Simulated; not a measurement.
# Au2H at 3 levels of theory: results, times and hardware

Au2H has 3 atoms, and is taken here with a charge of +1 and with spin multiplicity 3, which need not be its ground state. A run at the PBE0-D4/def2-TZVP level (86 basis functions) finished in 1.7 s, on 4 threads of an Arm Neoverse V1.

Neighbour distances: Au–Au 2.60 Å, Au–H 1.57 Å. Single points, computed with an electronic-structure code. Settings: def2-TZVP (86 functions); unrestricted; no search from other starts; core potential. Each one ran with 4 threads of an Arm Neoverse V1.

| Method | Energy (hartree) | Wall time | Notes |
| --- | --- | --- | --- |
| PBE-D4 | −271.78576 | 1.3 s | started from an earlier run |
| r²SCAN-D4 | −271.81670 | 2.9 s | started from an earlier run |
| PBE0-D4 | −271.69005 | 1.7 s |  |

No ratio to PBE-D4 is drawn for r²SCAN-D4 or PBE0-D4, because of different settings or a start from an earlier run.

The PBE0-D4 run was launched with `dft run in.yaml --threads 4 --pin off --events-out ev --progress --plain --max-ram 3916MiB`.

Each time is the wall time of a single run on a shared host, where other jobs can slow it. The program was a development build of December 2026, and later builds may differ in speed. Results belong to these settings; their convergence is not shown here.
